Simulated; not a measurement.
# What PBE and CCSD(T) cost for BGeH4F

BGeH4F has 7 atoms, and is taken here as neutral and with spin multiplicity 1. A run at the CCSD(T)/def2-TZVPP level (166 basis functions) finished in 34 s, on 2 threads of an Arm Neoverse V2.

Neighbour distances: B–Ge 2.01 Å, B–F 1.34 Å, Ge–H 1.54 to 1.75 Å, B–H 1.20 to 1.42 Å. Single points, computed with an electronic-structure code. Settings: def2-TZVPP (166 functions). Each run used 2 threads of an Arm Neoverse V2.
- PBE-D4: 1.4 s; energy −2203.70218 hartree
- r²SCAN-D4: 2.9 s; energy −2204.08885 hartree
- B3LYP-D4: 1.9 s; energy −2204.21979 hartree
- PBE0-D4: 1.8 s; energy −2203.76200 hartree, HOMO–LUMO gap 5.72 eV
- ωB97M-V: 6.5 s; energy −2203.98770 hartree
- CCSD(T) (11 frozen orbitals): 34 s; energy −2202.53543 hartree, correlation energy −0.67247 hartree

On like hardware and at like settings, r²SCAN-D4 took about 2.0 times as long as PBE-D4, ωB97M-V about 4.7 times and CCSD(T) about 24 times.

The CCSD(T) run was launched with `dft run in.yaml --threads 2 --pin off --events-out ev --progress --plain --max-ram 4352MiB`.

Times are wall-clock times, each measured once on a shared host, where other jobs can slow it. The program was a development build of December 2026, and later builds may differ in speed. Unless noted, its times include a search for a lower state from other starts. Results belong to these settings; their convergence is not shown here.
